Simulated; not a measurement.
# Ca2TiO4 at 2 levels of theory: results, times and hardware

The system is a crystal of composition Ca2TiO4. A run at the r²SCAN level (14 atoms, 6×6×6 k mesh) took 41 s, on 1 thread of an Intel Xeon 6975P-C (Granite Rapids). Every run below took under five minutes.

Starting cell: 14 atoms, space group Cmce, edges of 6.664, 6.664 and 5.395 Å, angles of 90°, 90° and 47.6°, 12.64 Å³ per atom. Relaxation of cell and atoms, computed with an electronic-structure code. Settings: plane waves to 420 eV with PAW; a 6×6×6 k mesh; no spin polarisation. PBE took 3.0 min on 1 thread of an Intel Xeon 6975P-C (Granite Rapids). Result: relaxed volume 12.58 Å³/atom, gap 2.39 eV.

Another cell: 14 atoms, space group Cmce, edges of 6.688, 6.688 and 5.362 Å, angles of 90°, 90° and 47.3°, 12.58 Å³ per atom. Single point with forces and stress, run with an electronic-structure code. Settings: plane waves to 500 eV with PAW; a 6×6×6 k mesh; no spin polarisation. r²SCAN took 41 s on 1 thread of an Intel Xeon 6975P-C (Granite Rapids). Result: gap 2.76 eV, pressure −3.6 GPa, largest force 0.179 eV/Å.

The r²SCAN run was launched with `dft run input.yaml --threads 1 --pin off --max-ram 2560MiB --backend cpu --events-out ev --progress --plain --runs-dir out`.

Times are wall-clock times, each measured once on a shared host, where other jobs can slow it. The program was a development build of December 2026, and later builds may differ in speed. Gaps are read on the k mesh, which can miss the band edges. The results hold for the settings shown, and need not be converged.
